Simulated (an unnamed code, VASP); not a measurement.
# How long does r²SCAN take for RbPH3O4F?

The system is a periodic cell of composition RbPH3O4F. A run at the r²SCAN level (40 atoms, 3×5×2 k mesh) took 78 s in the unnamed code, on 1 thread of an AMD EPYC 9R45 (Zen 5). Every run below took under ten minutes.

Cell: 40 atoms, space group Pna2_1, edges of 9.171, 4.658 and 12.113 Å, angles of 90°, 12.94 Å³ per atom. Single points with forces, stress, populations and field gradients, computed with the unnamed code. Settings: a 3×5×2 k mesh; no spin polarisation. Each one ran with 1 thread of an AMD EPYC 9R45 (Zen 5).

| Method | Basis | Gap (eV) | Pressure (GPa) | Largest force (eV/Å) | Wall time |
| --- | --- | --- | --- | --- | --- |
| PBE | PAW, 420 eV | 5.72 | 0.4 | 0.241 | 56 s |
| r²SCAN | PAW, 500 eV | 6.32 | −3.1 | 0.603 | 78 s |

No ratio is drawn from the two times, since the runs differ in settings.

The cell is the same as above. Single point with forces, stress and field gradients, run with VASP 6.6.1. Settings: plane waves to 580 eV with PAW (F, H, O, P, Rb_sv); a 3×5×2 k mesh; no spin polarisation. Result: gap 6.32 eV, pressure −3.6 GPa, largest force 0.663 eV/Å.

The forces show that the atoms are well away from equilibrium.

The r²SCAN (unnamed code) run was launched with `dft run input.yaml --threads 1 --pin off --max-ram 2560MiB --backend cpu --events-out ev --progress --plain --runs-dir out`.

Times are wall-clock times, each measured once on a shared host, where other jobs can slow it. The unnamed code was a development build of December 2026, and later builds may differ in speed. Gaps are read on the k mesh, which can miss the band edges. The results hold for the settings shown, and need not be converged.
